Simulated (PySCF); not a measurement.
# The cost of calculations on C7H11BO2

C7H11BO2 (SMILES C#CCC(C)B1OCCO1) has 21 atoms, and is taken here as neutral and with spin multiplicity 1. An NMR calculation at the B3LYP/pcSseg-1 level (225 basis functions) took 40 s in PySCF, on 1 thread of an Arm Neoverse V2.

Neighbour distances include: C–O 1.42 Å, B–O 1.37 Å, C–C 1.21 to 1.54 Å, B–C 1.57 Å. NMR calculations, computed with PySCF 2.14.0 (with in-house routines). Settings: pcSseg-1 (225 functions); density fitting. Hardware for each run: 1 thread of an Arm Neoverse V2.
- B3LYP: 40 s; mean C shielding 128.1 ppm, mean H shielding 28.91 ppm, HOMO–LUMO gap 7.77 eV
- PBE0 (continuum solvent, benzene): 34 s; mean C shielding 133.5 ppm, mean H shielding 28.73 ppm, HOMO–LUMO gap 8.44 eV

No ratio is drawn from the two times, since the runs differ in settings.

Times are wall-clock times, each measured once on a shared host, where other jobs can slow it. Results belong to these settings; their convergence is not shown here.
